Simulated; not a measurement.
# The cost of calculations on Rb4

Rb4 has 4 atoms, and is taken here with a charge of +1 and with spin multiplicity 4, which need not be its ground state. A run at the CCSD(T)/def2-TZVP level (132 basis functions) finished in 2.8 min, on 2 threads of an Arm Neoverse V2, building on an earlier run. Every run below took under five minutes.

Neighbour distances: Rb–Rb 5.15 Å. Single points, computed with an electronic-structure code. Settings: def2-TZVP (132 functions); unrestricted; no search from other starts; core potential; started from an earlier run. Each one ran with 2 threads of an Arm Neoverse V2.

| Method | Energy (hartree) | Correlation energy (hartree) | Wall time | Notes |
| --- | --- | --- | --- | --- |
| BLYP | −96.09940 | – | 8.5 s |  |
| PBE | −96.22630 | – | 7.5 s |  |
| r²SCAN | −96.28749 | – | 16 s |  |
| HF | −95.10990 | – | 3.6 s |  |
| BHLYP | −96.05044 | – | 11 s |  |
| PBE0 | −96.22581 | – | 8.5 s |  |
| ωB97X-V | −96.18374 | – | 90 s |  |
| PBE-QIDH | −95.95537 | – | 9.0 s | no frozen orbitals |
| RPA@PBE | −95.56934 | −0.46982 | 11 s | no frozen orbitals |
| CCSD(T) | −95.41835 | −0.30844 | 2.8 min | no frozen orbitals |

No ratio to PBE is drawn for the higher levels, because of different settings or a start from an earlier run.

The CCSD(T) run was launched with `dft run in.yaml --threads 2 --pin off --events-out ev --progress --plain --max-ram 4352MiB`.

Times are wall-clock times, each measured once on a host shared with other jobs, which makes it rough. The times of the program are those of a development build of December 2026. The results hold for the settings shown, and need not be converged.
